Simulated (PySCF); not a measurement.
The cost of calculations on PH3Br

PH3Br has 5 atoms, and is taken here as neutral and with spin multiplicity 2. A run at the CCSD(T)/def2-TZVPP level (132 basis functions) took 3.4 min in PySCF, on 1 thread of an Intel Xeon 6975P-C (Granite Rapids). Every run below took under five minutes.

Neighbour distances: P–H 1.41 to 1.43 Å. No bond of normal length joins PH3 and Br, which come within 2.38 Å. The geometry comes from a search for a transition state. Single points, run with PySCF 2.14.0. Settings: def2-TZVPP (132 functions); unrestricted; density fitting. Each one ran with 1 thread of an Intel Xeon 6975P-C (Granite Rapids).

Method     Energy (hartree)  Correlation energy (hartree)  Dipole (D)  Wall time  Notes
PBE-D4     −2916.72423       –                             2.81        11 s
SVWN5      −2912.43400       –                             3.02        6.9 s
r²SCAN-D4  −2917.22831       –                             2.72        22 s
B3LYP-D4   −2917.33126       –                             2.51        9.9 s
PBE0-D4    −2916.84133       –                             2.35        72 s
ωB97M-V    −2917.08824       –                             1.62        54 s
PBE-QIDH   −2916.39730       –                             –           59 s       19 frozen orbitals
MP2        −2915.18662       −0.31695                      –           17 s       19 frozen orbitals
CCSD(T)    −2915.24692       −0.37724                      –           3.4 min    19 frozen orbitals

With matching settings and hardware, PBE-QIDH took about 5.1 times as long as PBE-D4, MP2 about 1.5 times and CCSD(T) about 18 times. MP2 gives 84 % of the correlation energy of CCSD(T).

The CCSD(T) run was launched with:
    python input.py

Each time is the wall time of a single run on a shared host, where other jobs can slow it. Results belong to these settings; their convergence is not shown here.
